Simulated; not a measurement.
# Timings for CH4AlCl3: B3LYP and PBE0

CH4AlCl3 has 9 atoms, and is taken here as neutral and with spin multiplicity 1. A geometry optimisation at the PBE0/def2-SVP level (106 basis functions) finished in 27 s, on 2 threads of an Intel Xeon 6975P-C (Granite Rapids). Every run below took under a minute.

Neighbour distances at the start: Al–Cl 2.08 to 2.18 Å, C–H 1.09 to 1.10 Å. No bond of normal length joins AlCl3 and CH4, which come within 2.64 Å. Geometry optimisation, run with an electronic-structure code. Settings: def2-SVP (106 functions). PBE0 took 27 s on 2 threads of an Intel Xeon 6975P-C (Granite Rapids). Result: energy −1662.60194 hartree, dipole 2.67 D.

Neighbour distances at the start: Al–Cl 2.08 to 2.19 Å, C–H 1.09 to 1.10 Å. No bond of normal length joins AlCl3 and CH4, which come within 2.64 Å. Geometry optimisation, run with an electronic-structure code. Settings: def2-SVP (106 functions). B3LYP-D4 took 37 s on 2 threads of an Arm Neoverse V1. Result: energy −1663.29643 hartree, dipole 1.62 D.

The PBE0 run was launched with `dft run input.yaml --threads 2 --pin off --max-ram 3072MiB --backend cpu --events-out ev --progress --plain --runs-dir out`.

Each time is the wall time of a single run on a host shared with other jobs, which makes it rough. The times of the program are those of a development build of December 2026. Unless noted, its times include a search for a lower state from other starts. Results belong to these settings; their convergence is not shown here.
